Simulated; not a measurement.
# What r²SCAN and PBE0 cost for CH4BrNaSi2

CH4BrNaSi2 has 9 atoms, and is taken here as neutral and with spin multiplicity 3, which need not be its ground state. A run at the PBE0/def2-TZVPD level (251 basis functions) finished in 35 s, on 2 threads of an Arm Neoverse V2. Every run below took under a minute.

Neighbour distances include: Si–Br 2.53 Å, Na–Br 2.79 Å, Si–Si 2.24 Å, Na–Si 2.90 to 3.25 Å. Single point, computed with an electronic-structure code. Settings: def2-TZVPD (251 functions); unrestricted. PBE0 took 35 s on 2 threads of an Arm Neoverse V2. Result: energy −3355.26344 hartree.

Another geometry was used too. Neighbour distances include: Si–Br 2.49 Å, Na–Br 2.79 Å, Si–Si 2.23 Å, Na–Si 2.88 to 3.19 Å. Single point, computed with an electronic-structure code. Settings: def2-SVP (117 functions); unrestricted; no search from other starts. r²SCAN-D4 took 6.0 s on 2 threads of an Arm Neoverse V2. Result: energy −3355.22950 hartree.

The PBE0/def2-TZVPD run was launched with `dft run input.yaml --threads 2 --pin off --max-ram 4350MiB --events-out events.jsonl --progress --plain --runs-dir runs`.

Times are wall-clock times, each measured once on a shared host, where other jobs can slow it. The times of the program are those of a development build of December 2026. Unless noted, its times include a search for a lower state from other starts. The results hold for the settings shown, and need not be converged.
